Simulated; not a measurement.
# Timings for B2As3: PBE, MP2 and more

B2As3 has 5 atoms, and is taken here with a charge of −1 and with spin multiplicity 5, which need not be its ground state. A run at the MP2/def2-TZVPD level (236 basis functions) finished in 21 s, on 4 threads of an Arm Neoverse N1, building on an earlier run.

Neighbour distances: As–As 2.58 Å, B–As 1.97 to 2.23 Å, B–B 1.65 Å. Single points, run with an electronic-structure code. Settings: unrestricted; no search from other starts. Each run used 4 threads of an Arm Neoverse N1.

| Method | Basis | Energy (hartree) | Correlation energy (hartree) | Wall time | Notes |
| --- | --- | --- | --- | --- | --- |
| PBE-D4 | def2-TZVPD (236 functions) | −6756.26218 | – | 11 s | started from an earlier run |
| r²SCAN-D4 | def2-TZVPD (236 functions) | −6757.27833 | – | 29 s | started from an earlier run |
| HF | 6-31G (99 functions) | −6750.85167 | – | 3.1 s |  |
| B3LYP-D4 | 6-31G (99 functions) | −6756.34223 | – | 4.8 s |  |
| BHLYP-D4 | def2-TZVPD (236 functions) | −6757.24586 | – | 36 s | started from an earlier run |
| PBE0-D4 | def2-TZVPD (236 functions) | −6756.45367 | – | 33 s | started from an earlier run |
| B2PLYP | def2-TZVPD (236 functions) | −6756.15417 | – | 27 s | 29 frozen orbitals; started from an earlier run |
| MP2 | def2-TZVPD (236 functions) | −6752.88891 | −0.94002 | 21 s | 29 frozen orbitals; started from an earlier run |

On like hardware and at like settings, B3LYP-D4/6-31G took about 1.5 times as long as HF/6-31G. No ratio to HF/6-31G is drawn for the other higher levels, since the runs differ in settings. The highest filled level lies above zero in at least one run, where the extra charge is then held only by the finite basis. ⟨S²⟩ of the unrestricted determinant reaches 6.17, against 6.00 for a pure spin state.

The MP2/def2-TZVPD run was launched with `dft run in.yaml --threads 4 --pin off --events-out ev --progress --plain --max-ram 4787MiB`.

Each time is the wall time of a single run on a host shared with other jobs, which makes it rough. The times of the program are those of a development build of December 2026. The results hold for the settings shown, and need not be converged.
